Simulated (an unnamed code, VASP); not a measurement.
# Ca3As4Te: results and run times by method

The system is a crystal of composition Ca3As4Te. A relaxation of cell and atoms at the r²SCAN+rVV10 level (8 atoms, 4×4×4 k mesh) needed 32 min in VASP, with 1 MPI rank on an Intel Xeon Platinum 8375C (Ice Lake).

Starting cell: 8 atoms, space group I-43m, edges of 6.285 Å, angles of 109.5°, 23.89 Å³ per atom. Relaxation of cell and atoms, run with VASP 6.6.1. Settings: plane waves to 550 eV with PAW (As, Ca_sv, Te); a 4×4×4 k mesh; no spin polarisation. r²SCAN+rVV10 took 32 min with 1 MPI rank on an Intel Xeon Platinum 8375C (Ice Lake). Result: relaxed volume 24.77 Å³/atom, no gap.

The time of r²SCAN+rVV10 includes a first relaxation with PBE, which took 3.7 min.

Starting cell: 8 atoms, space group I-43m, edges of 6.759 Å, angles of 109.5°, 29.72 Å³ per atom. Relaxation of cell and atoms, computed with the unnamed code. Further output: fields on a grid. Settings: plane waves to 420 eV with PAW; a 4×4×4 k mesh; no spin polarisation. PBEsol result: relaxed volume 23.89 Å³/atom, no gap.

Each step of the r²SCAN+rVV10 run was launched with `mpirun -np 1 vasp_std > vasp.out`.

Times are wall-clock times, each measured once on a shared host, where other jobs can slow it. The unnamed code was a development build of December 2026. The results hold for the settings shown, and need not be converged.
